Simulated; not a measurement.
# How long does PBE0 take for HfH2OClF3?

HfH2OClF3 has 8 atoms, and is taken here as neutral and with spin multiplicity 1. A geometry optimisation at the PBE0-D4/def2-SVP level (116 basis functions) finished in 43 s, on 2 threads of an Arm Neoverse V1.

Neighbour distances at the start include: Hf–Cl 2.48 Å, Hf–F 1.90 Å, Hf–O 1.89 Å, F–H 0.93 Å. No bond of normal length joins HfHOClF2 and HF, which come within 2.57 Å. Geometry optimisation, run with an electronic-structure code. Settings: def2-SVP (116 functions); core potential. PBE0-D4 took 43 s on 2 threads of an Arm Neoverse V1. Result: energy −883.54910 hartree, dipole 1.47 D.

Neighbour distances at the start include: Hf–Cl 2.49 Å, Hf–F 1.91 Å, Hf–O 1.91 Å, F–H 0.93 Å. No bond of normal length joins HfHOClF2 and HF, which come within 2.57 Å. Geometry optimisation, run with an electronic-structure code. Settings: def2-SVP (116 functions); core potential. PBE-D4 took 23 s on 4 threads of an Arm Neoverse V1. Result: energy −883.55305 hartree, dipole 3.00 D.

The PBE0-D4 run was launched with `dft run input.yaml --threads 2 --pin off --max-ram 3072MiB --backend cpu --events-out ev --progress --plain --runs-dir out`.

Times are wall-clock times, each measured once on a host shared with other jobs, which makes it rough. The times of the program are those of a development build of December 2026. Unless noted, its times include a search for a lower state from other starts. Results belong to these settings; their convergence is not shown here.
